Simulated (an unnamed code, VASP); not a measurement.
What r²SCAN cost for Ca3Sn3N2

The system is a crystal of composition Ca3Sn3N2. A run at the r²SCAN level (8 atoms, 6×6×4 k mesh) finished in 30 s in the unnamed code, on 1 thread of an Intel Xeon 6975P-C (Granite Rapids).

Starting cell: 8 atoms, space group Pmmm, edges of 4.314, 4.333 and 8.867 Å, angles of 90°, 20.72 Å³ per atom. Relaxation of cell and atoms, computed with VASP 6.6.1. Settings: plane waves to 600 eV with PAW (Ca_sv, N, Sn_d); a 4×4×2 k mesh; no spin polarisation; PBE. Result: relaxed volume 22.19 Å³/atom, no gap.

Another cell: 8 atoms, space group Pmmm, edges of 5.288, 5.366 and 7.279 Å, angles of 90°, 25.82 Å³ per atom. Single point with forces and stress, computed with the unnamed code. Settings: plane waves to 500 eV with PAW; a 6×6×4 k mesh; no spin polarisation. r²SCAN took 30 s on 1 thread of an Intel Xeon 6975P-C (Granite Rapids). Result: no gap, pressure −1.0 GPa, largest force 0.718 eV/Å.

The forces show that the atoms are well away from equilibrium.

The r²SCAN run was launched with:
    dft run input.yaml --threads 1 --pin off --max-ram 2560MiB --backend cpu --events-out ev --progress --plain --runs-dir out

Each time is the wall time of a single run on a shared host, where other jobs can slow it. The unnamed code was a development build of December 2026, and later builds may differ in speed. Results belong to these settings; their convergence is not shown here.
